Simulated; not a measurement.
# How long does PBE-QIDH take for CH3FSiZn?

CH3FSiZn has 7 atoms, and is taken here with a charge of +1 and with spin multiplicity 2. A run at the PBE-QIDH/def2-mTZVPP level (118 basis functions) needed 22 s, on 4 threads of an AMD EPYC 7B13 (Zen 3). Every run below took under a minute.

Neighbour distances: Si–F 1.59 Å, Si–C 1.70 Å, Si–H 1.47 Å, C–H 1.08 to 1.09 Å. No bond of normal length joins CH3FSi and Zn, which come within 2.92 Å. Single point with forces, run with an electronic-structure code. Settings: def2-mTZVPP (118 functions); unrestricted. PBE-QIDH (12 frozen orbitals) took 22 s on 4 threads of an AMD EPYC 7B13 (Zen 3). Result: energy −2207.51828 hartree.

Another geometry was used too. Neighbour distances: Si–F 1.64 Å, Si–C 1.68 Å, Si–H 1.39 Å, C–H 0.88 to 1.22 Å. No bond of normal length joins CH3FSi and Zn, which come within 3.01 Å. The geometry need not be a minimum. Single point, run with an electronic-structure code. Settings: def2-mTZVP (102 functions); unrestricted. B2GP-PLYP (12 frozen orbitals) took 3.5 s on 4 threads of an AMD EPYC 7B13 (Zen 3). Result: energy −2207.62648 hartree.

The PBE-QIDH/def2-mTZVPP run was launched with `dft run in.yaml --threads 4 --pin off --events-out ev --progress --plain --max-ram 10444MiB`.

Times are wall-clock times, each measured once on a shared host, where other jobs can slow it. The times of the program are those of a development build of December 2026. Unless noted, its times include a search for a lower state from other starts. Results belong to these settings; their convergence is not shown here.
